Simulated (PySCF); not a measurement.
# The cost of calculations on C3LaN3

C3LaN3 has 7 atoms, and is taken here with a charge of −1 and with spin multiplicity 1. A run at the B3LYP level (115 basis functions) took 8.0 s in PySCF, on 2 threads of an Intel Xeon 6975P-C (Granite Rapids), building on an earlier run.

Neighbour distances: La–C 2.74 Å, C–N 1.17 Å. Single points with forces, computed with PySCF 2.14.0. Settings: La lcecp-0-SVP with ECP47, C def2-SVP, N def2-SVP (115 functions); density fitting; one f electron in the core, outside the multiplicity; started from an earlier run. Hardware for each run: 2 threads of an Intel Xeon 6975P-C (Granite Rapids).
- TPSS: 13 s; energy −304.59443 hartree, HOMO–LUMO gap 4.44 eV
- B3LYP: 8.0 s; energy −304.55161 hartree, HOMO–LUMO gap 5.82 eV

No cost ratio is given, because of a start from an earlier run.

The B3LYP run was launched with `OMP_NUM_THREADS=2 python run.py`.

Each time is the wall time of a single run on a shared host, where other jobs can slow it. The results hold for the settings shown, and need not be converged.
